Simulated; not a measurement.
# What HF and r²SCAN cost for CAlOSi

CAlOSi (SMILES [C]#[Si][O][Al]) has 4 atoms, and is taken here as neutral and with spin multiplicity 2. A run at the r²SCAN-D4/def2-SVP level (64 basis functions) took 19 s, on 1 thread of an Arm Neoverse V1. Every run below took under a minute.

Neighbour distances: Si–O 1.61 Å, Al–O 1.69 Å, Si–C 1.71 Å. Single points, run with an electronic-structure code. Settings: unrestricted. Hardware for each run: 1 thread of an Arm Neoverse V1.
- r²SCAN-D4 (def2-SVP, 64 functions; no search from other starts): 19 s; energy −644.72641 hartree
- HF (STO-3G, 28 functions): 6.3 s; energy −635.61104 hartree

No ratio is drawn from the two times, since the runs differ in settings. ⟨S²⟩ of the unrestricted determinant reaches 1.45, against 0.75 for a pure spin state.

The r²SCAN-D4/def2-SVP run was launched with `dft run input.yaml --threads 1 --pin off --max-ram 2610MiB --events-out events.jsonl --progress --plain --runs-dir runs`.

Times are wall-clock times, each measured once on a host shared with other jobs, which makes it rough. The times of the program are those of a development build of December 2026. Unless noted, its times include a search for a lower state from other starts. The results hold for the settings shown, and need not be converged.
